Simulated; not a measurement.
# What PBE and RPA@PBE cost for Mn2Cu3

Mn2Cu3 has 5 atoms, and is taken here with a charge of −1 and with spin multiplicity 9, which need not be its ground state. A run at the RPA@PBE/def2-TZVPD level (240 basis functions) needed 30 s, on 4 threads of an Arm Neoverse V1, building on an earlier run. Every run below took under five minutes.

Neighbour distances: Cu–Cu 2.34 to 2.42 Å, Mn–Cu 2.58 to 2.63 Å, Mn–Mn 2.93 Å. Single points, run with an electronic-structure code. Settings: def2-TZVPD (240 functions); unrestricted; no search from other starts; started from an earlier run. Each run used 4 threads of an Arm Neoverse V1.

| Method | Energy (hartree) | Correlation energy (hartree) | Wall time | Notes |
| --- | --- | --- | --- | --- |
| PBE-D4 | −7222.52693 | – | 20 s | also forces |
| r²SCAN-D4 | −7223.63133 | – | 40 s |  |
| LC-ωPBE | −7222.60302 | – | 59 s |  |
| PBE0-D4 | −7222.52233 | – | 32 s |  |
| r²SCANh-D4 | −7223.53270 | – | 52 s |  |
| PBE-QIDH | −7221.34173 | – | 63 s | 37 frozen orbitals |
| MP2 | −7218.58387 | −2.09250 | 36 s | 37 frozen orbitals |
| RPA@PBE | −7219.04907 | −2.96661 | 30 s | 37 frozen orbitals |

No ratio to PBE-D4 is drawn for the higher levels, since the runs differ in settings. The highest filled level lies above zero in at least one run, where the extra charge is then held only by the finite basis. ⟨S²⟩ of the unrestricted determinant reaches 22.55, against 20.00 for a pure spin state.

The RPA@PBE run was launched with `dft run in.yaml --threads 4 --pin off --events-out ev --progress --plain --max-ram 4787MiB`.

Each time is the wall time of a single run on a shared host, where other jobs can slow it. The times of the program are those of a development build of December 2026. The results hold for the settings shown, and need not be converged.
